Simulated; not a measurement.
# How long does HSE06 take for W23S47Cl?

The system is a supercell of composition W23S47Cl with a charge of −2 per cell. A run at the HSE06 level (71 atoms, 1×1×1 shifted k mesh) needed 79 s, on one NVIDIA H100 GPU and 4 threads of an AMD EPYC 7R13 (Zen 3), building on an earlier run. Every run below took under five minutes.

Cell: 71 atoms, edges of 10.833, 10.833 and 12.165 Å, angles of 90°, 90° and 120°, 17.41 Å³ per atom. Single points with forces, computed with an electronic-structure code. Settings: spin-polarised; total moment held. Each run used one NVIDIA H100 GPU and 4 threads of an AMD EPYC 7R13 (Zen 3).

| Method | Basis | k mesh | Gap (eV) | Largest force (eV/Å) | Net moment (μB) | Wall time | Notes |
| --- | --- | --- | --- | --- | --- | --- | --- |
| PBE | PAW (an earlier set), 420 eV | 2×2×2 shifted | 0.11 | 0.180 | 1.00 | 24 s | started from an earlier run; also populations, field gradients and analysis of states |
| r²SCAN | PAW (an earlier set), 500 eV | 2×2×2 shifted | 0.21 | 0.306 | 1.00 | 13 s |  |
| HSE06 | PAW (an earlier set), 420 eV | 1×1×1 shifted | – | 0.533 | – | 79 s | started from an earlier run; also populations, field gradients and analysis of states |

No ratio to PBE is drawn for r²SCAN or HSE06, since the runs differ in settings. At one k point in this cell, the results of HSE06 may be off.

Times are wall-clock times, each measured once on a shared host, where other jobs can slow it. Other jobs may have used the GPU too. The times of the program are those of a development build of December 2026. With spin, its times can include a search for a lower state. Gaps lie between the cell's highest filled and lowest empty level on the k mesh. The results hold for the settings shown, and need not be converged.
